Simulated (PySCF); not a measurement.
# The cost of calculations on C2H14B5N5OS

C2H14B5N5OS (SMILES CCO.SN1BNB2NBNBN2B1) has 28 atoms, and is taken here as neutral and with spin multiplicity 1. An NMR calculation at the PBE0/pcSseg-1 level (315 basis functions) took 2.3 min in PySCF, on 1 thread of an Arm Neoverse V2.

Neighbour distances include: N–S 1.74 Å, C–O 1.41 Å, B–N 1.41 to 1.44 Å, C–C 1.53 Å. No bond of normal length joins B5N5H8S and C2H6O, which come within 2.42 Å. NMR calculations, run with PySCF 2.14.0 (with in-house routines). Settings: pcSseg-1 (315 functions); density fitting. Each run used 1 thread of an Arm Neoverse V2.

| Method | Mean C shielding (ppm) | Mean H shielding (ppm) | HOMO–LUMO gap (eV) | Wall time | Notes |
| --- | --- | --- | --- | --- | --- |
| BLYP | 132.6 | 28.06 | 4.48 | 97 s | continuum solvent, cyclohexane |
| PBE0 | 144.4 | 28.05 | 6.69 | 2.3 min | also field gradients |

No cost ratio is given, since the runs differ in settings.

Each time is the wall time of a single run on a host shared with other jobs, which makes it rough. The results hold for the settings shown, and need not be converged.
